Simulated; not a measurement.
# Si2N3H8Cl: results and run times by method

Si2N3H8Cl (SMILES N[SiH2]N[SiH](N)Cl) has 14 atoms, and is taken here as neutral and with spin multiplicity 1. A run at the CCSD(T)/def2-TZVPP level (331 basis functions) took 12 s, on one NVIDIA H100 GPU and 2 threads of an AMD EPYC 7R13 (Zen 3).

Neighbour distances: Si–Cl 2.08 Å, Si–N 1.69 to 1.73 Å, Si–H 1.48 to 1.49 Å, N–H 1.01 Å. Single points, run with an electronic-structure code. Hardware for each run: one NVIDIA H100 GPU and 2 threads of an AMD EPYC 7R13 (Zen 3).

| Method | Basis | Energy (hartree) | Correlation energy (hartree) | HOMO–LUMO gap (eV) | Dipole (D) | Wall time | Notes |
| --- | --- | --- | --- | --- | --- | --- | --- |
| PBE-D4 | def2-TZVPP (331 functions) | −1207.86479 | – | 5.96 | 2.52 | 3.6 s | also forces |
| r²SCAN-D4 | def2-TZVPP (331 functions) | −1208.38296 | – | 6.86 | 2.54 | 4.0 s | also forces |
| PBE0-D4 | def2-TZVPP (331 functions) | −1207.97447 | – | 8.19 | – | 3.4 s |  |
| ωB97M-V | def2-TZVPP (331 functions) | −1208.42473 | – | 11.98 | 2.52 | 8.0 s | also forces |
| ωB97X-V | def2-TZVPP (331 functions) | −1208.34293 | – | 12.52 | – | 3.2 s |  |
| B2PLYP | def2-TZVPP (331 functions) | −1208.05295 | – | – | – | 3.6 s | 18 frozen orbitals |
| MP2 | def2-QZVPP (621 functions) | −1206.87877 | −1.15869 | – | – | 7.5 s | 18 frozen orbitals |
| CCSD(T) | def2-TZVPP (331 functions) | −1206.85613 | −1.17609 | – | – | 12 s | 18 frozen orbitals |

No ratio to PBE-D4/def2-TZVPP is drawn for the higher levels, because of different settings or a GPU on a shared host.

The CCSD(T)/def2-TZVPP run was launched with `dft run in.yaml --threads 2 --pin off --events-out ev --progress --plain --max-ram 22528MiB --backend cuda --devices 0, --max-vram 18GiB`.

Times are wall-clock times, each measured once on a host shared with other jobs, which makes it rough. Other jobs may have used the GPU too. The times of the program are those of a development build of December 2026. Unless noted, its times include a search for a lower state from other starts. Results belong to these settings; their convergence is not shown here.
